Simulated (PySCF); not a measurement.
# C6H10FN3 at 2 levels of theory: results, times and hardware

C6H10FN3 (SMILES CCC(C)n1ncc(F)n1) has 20 atoms, and is taken here as neutral and with spin multiplicity 1. An NMR calculation at the PBE0/pcSseg-1 level (220 basis functions) took 41 s in PySCF, on 1 thread of an Arm Neoverse V2. Every run below took under a minute.

Neighbour distances include: C–F 1.31 Å, N–N 1.31 to 1.32 Å, C–N 1.32 to 1.46 Å, C–C 1.40 to 1.53 Å. NMR calculations, computed with PySCF 2.14.0 (with in-house routines). Settings: pcSseg-1 (220 functions); density fitting. Each one ran with 1 thread of an Arm Neoverse V2.

| Method | Mean C shielding (ppm) | Mean H shielding (ppm) | HOMO–LUMO gap (eV) | Wall time | Notes |
| --- | --- | --- | --- | --- | --- |
| PBE0 | 113.8 | 29.10 | 7.22 | 41 s | continuum solvent, acetonitrile |
| WP04 | 99.9 | 29.50 | 6.12 | 40 s |  |

No cost ratio is given, since the runs differ in settings.

Each time is the wall time of a single run on a shared host, where other jobs can slow it. The results hold for the settings shown, and need not be converged.
